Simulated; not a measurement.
# What PBE and PBE0 cost for C16H8AgN8

C16H8AgN8 has 33 atoms, and is taken here with a charge of +1 and with spin multiplicity 3, which need not be its ground state. A run at the PBE0-D4/def2-SVP level (407 basis functions) needed 65 s, on 8 threads of an AMD EPYC 7R43 (Zen 3). Every run below took under five minutes.

Neighbour distances: Ag–N 2.03 Å, C–N 1.34 to 1.38 Å, C–C 1.37 to 1.47 Å, C–H 1.10 Å. Single points, computed with an electronic-structure code. Settings: def2-SVP (407 functions); unrestricted; no search from other starts; density fitting; core potential. Each one ran with 8 threads of an AMD EPYC 7R43 (Zen 3).
- BLYP-D4 (started from an earlier run): 23 s; energy −1198.22684 hartree
- PBE-D4 (started from an earlier run): 24 s; energy −1197.33213 hartree
- PBE0-D4: 65 s; energy −1197.30562 hartree

No ratio to PBE-D4 is drawn for PBE0-D4, since the runs differ in settings.

The PBE0-D4 run was launched with `dft run in.yaml --threads 8 --pin off --events-out ev --progress --plain --max-ram 19148MiB`.

Times are wall-clock times, each measured once on a shared host, where other jobs can slow it. The program was a development build of December 2026, and later builds may differ in speed. Results belong to these settings; their convergence is not shown here.
